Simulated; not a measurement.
# The cost of calculations on CH5AlOSi

CH5AlOSi has 9 atoms, and is taken here with a charge of −1 and with spin multiplicity 2. A run at the MP2/def2-SVP level (89 basis functions) finished in 2.0 s, on 1 thread of an Arm Neoverse V1. Every run below took under a minute.

Neighbour distances include: Al–Si 2.48 Å, Si–O 1.71 Å, Al–C 2.08 Å, C–O 1.44 Å. Single points, computed with an electronic-structure code. Settings: def2-SVP (89 functions); unrestricted. Hardware for each run: 1 thread of an Arm Neoverse V1.
- PBE: 4.8 s; energy −647.57809 hartree
- r²SCAN: 13 s; energy −647.88951 hartree
- HF: 1.9 s; energy −646.21665 hartree
- B3LYP: 6.6 s; energy −648.04450 hartree
- MP2 (12 frozen orbitals): 2.0 s; energy −646.69979 hartree, correlation energy −0.48314 hartree

No ratio to PBE is drawn for r²SCAN, B3LYP or MP2, because of searches for a lower state.

The MP2 run was launched with `dft run job.yaml --threads 1 --pin off --max-ram 3480MiB --events-out events.jsonl --progress --plain --runs-dir runs`.

Times are wall-clock times, each measured once on a host shared with other jobs, which makes it rough. The program was a development build of December 2026, and later builds may differ in speed. Unless noted, its times include a search for a lower state from other starts. Results belong to these settings; their convergence is not shown here.
